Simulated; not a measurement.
# Timings for BSi11HO24: PBE, HSE06 and more

The system is a supercell of composition BSi11HO24. A run at the HSE06 level (37 atoms, 1×1×1 shifted k mesh) finished in 14 s, on 8 threads of an Intel Xeon Platinum 8559C (Emerald Rapids), building on an earlier run.

Cell: 37 atoms, edges of 7.454, 7.454 and 10.042 Å, angles of 70.3°, 70.3° and 71.4°, 13.00 Å³ per atom. Single points with forces, computed with an electronic-structure code. Settings: a 1×1×1 shifted k mesh; no spin polarisation. Each one ran with 8 threads of an Intel Xeon Platinum 8559C (Emerald Rapids).

| Method | Basis | Gap (eV) | Largest force (eV/Å) | Wall time | Notes |
| --- | --- | --- | --- | --- | --- |
| LDA | PAW (an earlier set), 420 eV | 5.74 | 0.608 | 1.6 s |  |
| PBE | PAW (an earlier set), 550 eV | 5.99 | 0.022 | 2.5 s |  |
| r²SCAN | PAW (an earlier set), 500 eV | 6.61 | 0.441 | 3.1 s |  |
| HSE06 | PAW (an earlier set), 420 eV | 7.85 | 0.571 | 14 s | started from an earlier run; also populations and analysis of states |

No ratio to PBE is drawn for r²SCAN or HSE06, since the runs differ in settings. The gap is 2.11 eV wider with HSE06 than with LDA.

The HSE06 run was launched with `dft run input.yaml --threads 8 --pin off --max-ram 19783MiB --backend cpu --events-out ev --progress --plain --runs-dir out`.

Each time is the wall time of a single run on a shared host, where other jobs can slow it. The program was a development build of December 2026, and later builds may differ in speed. Gaps lie between the cell's highest filled and lowest empty level on the k mesh. The 1×1×1 mesh is coarse, and a denser one would cost more. Results belong to these settings; their convergence is not shown here.
